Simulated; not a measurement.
What PBE0 and CCSD(T) cost for InGeSiH4

InGeSiH4 (SMILES [GeH2+][SiH2][In]) has 7 atoms, and is taken here with a charge of +1 and with spin multiplicity 1. A run at the CCSD(T)/def2-TZVP level (159 basis functions) finished in 41 s, on 2 threads of an Intel Xeon Platinum 8488C (Sapphire Rapids).

Neighbour distances: In–Si 3.08 Å, Ge–Si 2.27 Å, Ge–H 1.55 Å, Si–H 1.50 Å. Single points, run with an electronic-structure code. Settings: core potential. Each run used 2 threads of an Intel Xeon Platinum 8488C (Sapphire Rapids).

Method   Basis                       Energy (hartree)  Correlation energy (hartree)  HOMO–LUMO gap (eV)  Wall time  Notes
PBE0     def2-TZVPD (189 functions)  −2558.40163       –                             3.14                7.8 s      also forces
CCSD(T)  def2-TZVP (159 functions)   −2556.27392       −0.66438                      –                   41 s       18 frozen orbitals

No ratio is drawn from the two times, since the runs differ in settings.

The CCSD(T)/def2-TZVP run was launched with:
    dft run input.yaml --threads 2 --pin off --max-ram 4350MiB --events-out events.jsonl --progress --plain --runs-dir runs

Times are wall-clock times, each measured once on a shared host, where other jobs can slow it. The times of the program are those of a development build of December 2026. Unless noted, its times include a search for a lower state from other starts. The results hold for the settings shown, and need not be converged.
